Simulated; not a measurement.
# Ba5S5 at 5 levels of theory: results, times and hardware

Ba5S5 has 10 atoms, and is taken here with a charge of −1 and with spin multiplicity 2. A run at the MP2/def2-SVPD level (300 basis functions) finished in 11 s, on 4 threads of an AMD EPYC 9R45 (Zen 5), building on an earlier run.

Neighbour distances: Ba–Ba 4.14 to 5.02 Å, Ba–S 2.78 to 3.01 Å. Single points, run with an electronic-structure code. Settings: unrestricted; no search from other starts; core potential; started from an earlier run. Hardware for each run: 4 threads of an AMD EPYC 9R45 (Zen 5).

| Method | Basis | Energy (hartree) | Correlation energy (hartree) | Wall time | Notes |
| --- | --- | --- | --- | --- | --- |
| PBE-D4 | def2-SVPD (300 functions) | −2117.60126 | – | 12 s |  |
| r²SCAN-D4 | def2-TZVPD (430 functions) | −2119.05675 | – | 27 s | also forces |
| HF | def2-TZVPD (430 functions) | −2113.91802 | – | 16 s |  |
| PBE0-D4 | def2-SVPD (300 functions) | −2117.66281 | – | 25 s |  |
| MP2 | def2-SVPD (300 functions) | −2114.51005 | −1.34841 | 11 s | 25 frozen orbitals |

No ratio to PBE-D4/def2-SVPD is drawn for r²SCAN-D4/def2-TZVPD, PBE0-D4/def2-SVPD or MP2/def2-SVPD, because of different settings or a start from an earlier run. The highest filled level lies above zero in at least one run, where the extra charge is then held only by the finite basis.

The MP2/def2-SVPD run was launched with `dft run in.yaml --threads 4 --pin off --events-out ev --progress --plain --max-ram 6963MiB`.

Each time is the wall time of a single run on a shared host, where other jobs can slow it. The program was a development build of December 2026, and later builds may differ in speed. The results hold for the settings shown, and need not be converged.
